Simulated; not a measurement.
# Sc2AgAl: results and run times by method

The system is a crystal of composition Sc2AgAl. A relaxation of cell and atoms at the r²SCAN level (4 atoms, 12×12×12 k mesh) took 59 s, on 1 thread of an Arm Neoverse V2. Every run below took under five minutes.

Starting cell: 4 atoms, space group Fm-3m, edges of 4.838 Å, angles of 60°, 20.02 Å³ per atom. Relaxations of cell and atoms, run with an electronic-structure code. Settings: a 12×12×12 k mesh; no spin polarisation.

| Method | Basis | Relaxed volume (Å³/atom) | Gap (eV) | Wall time | Hardware |
| --- | --- | --- | --- | --- | --- |
| PBE | PAW, 420 eV | 20.22 | none | 40 s | 1 thread, Arm Neoverse V1 |
| r²SCAN | PAW, 500 eV | 19.96 | none | 59 s | 1 thread, Arm Neoverse V2 |

No cost ratio is given, since the runs differ in hardware and settings.

The r²SCAN run was launched with `dft run input.yaml --threads 1 --pin off --max-ram 2560MiB --backend cpu --events-out ev --progress --plain --runs-dir out`.

Each time is the wall time of a single run on a shared host, where other jobs can slow it. The program was a development build of December 2026, and later builds may differ in speed. Results belong to these settings; their convergence is not shown here.
